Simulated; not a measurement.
# What PBE and CCSD(T) cost for CH3MgNS

CH3MgNS (SMILES N=[CH][Mg][SH]) has 7 atoms, and is taken here as neutral and with spin multiplicity 1. A run at the CCSD(T)/def2-TZVPP level (178 basis functions) needed 32 s, on 2 threads of an Intel Xeon Platinum 8375C (Ice Lake). Every run below took under a minute.

Neighbour distances include: Mg–S 2.29 Å, Mg–C 2.12 Å, C–N 1.28 Å, S–H 1.35 Å. Single points, computed with an electronic-structure code. Settings: def2-TZVPP (178 functions). Each one ran with 2 threads of an Intel Xeon Platinum 8375C (Ice Lake).

| Method | Energy (hartree) | Correlation energy (hartree) | HOMO–LUMO gap (eV) | Wall time | Notes |
| --- | --- | --- | --- | --- | --- |
| PBE-D4 | −692.57657 | – | – | 1.4 s |  |
| r²SCAN-D4 | −692.87465 | – | – | 2.5 s |  |
| B3LYP-D4 | −693.03439 | – | – | 1.8 s |  |
| PBE0-D4 | −692.62838 | – | 4.92 | 1.9 s |  |
| ωB97M-V | −692.91351 | – | – | 5.5 s |  |
| CCSD(T) | −692.06032 | −0.80352 | – | 32 s | 8 frozen orbitals |

At the same numerical settings on the same kind of machine, r²SCAN-D4 took about 1.8 times as long as PBE-D4, ωB97M-V about 3.8 times and CCSD(T) about 22 times.

The CCSD(T) run was launched with `dft run in.yaml --threads 2 --pin off --events-out ev --progress --plain --max-ram 4352MiB`.

Each time is the wall time of a single run on a host shared with other jobs, which makes it rough. The program was a development build of December 2026, and later builds may differ in speed. Unless noted, its times include a search for a lower state from other starts. The results hold for the settings shown, and need not be converged.
